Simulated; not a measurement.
# How long does r²SCAN take for CH4OSZn?

CH4OSZn (SMILES C[O+]1[S][ZnH-]1) has 8 atoms, and is taken here as neutral and with spin multiplicity 1. A run at the r²SCAN-D4/def2-SVP level (97 basis functions) finished in 2.0 s, on 2 threads of an Arm Neoverse V1. Every run below took under ten seconds.

Neighbour distances include: Zn–S 2.23 Å, Zn–O 2.24 Å, S–O 1.75 Å, C–O 1.40 Å. Single points, computed with an electronic-structure code. Each run used 2 threads of an Arm Neoverse V1.
- r²SCAN-D4 (def2-SVP, 97 functions; no search from other starts): 2.0 s; energy −2292.70362 hartree
- HF (STO-3G, 41 functions): 0.82 s; energy −2263.95860 hartree

No ratio is drawn from the two times, since the runs differ in settings.

The r²SCAN-D4/def2-SVP run was launched with `dft run input.yaml --threads 2 --pin off --max-ram 4350MiB --events-out events.jsonl --progress --plain --runs-dir runs`.

Each time is the wall time of a single run on a shared host, where other jobs can slow it. The times of the program are those of a development build of December 2026. Unless noted, its times include a search for a lower state from other starts. The results hold for the settings shown, and need not be converged.
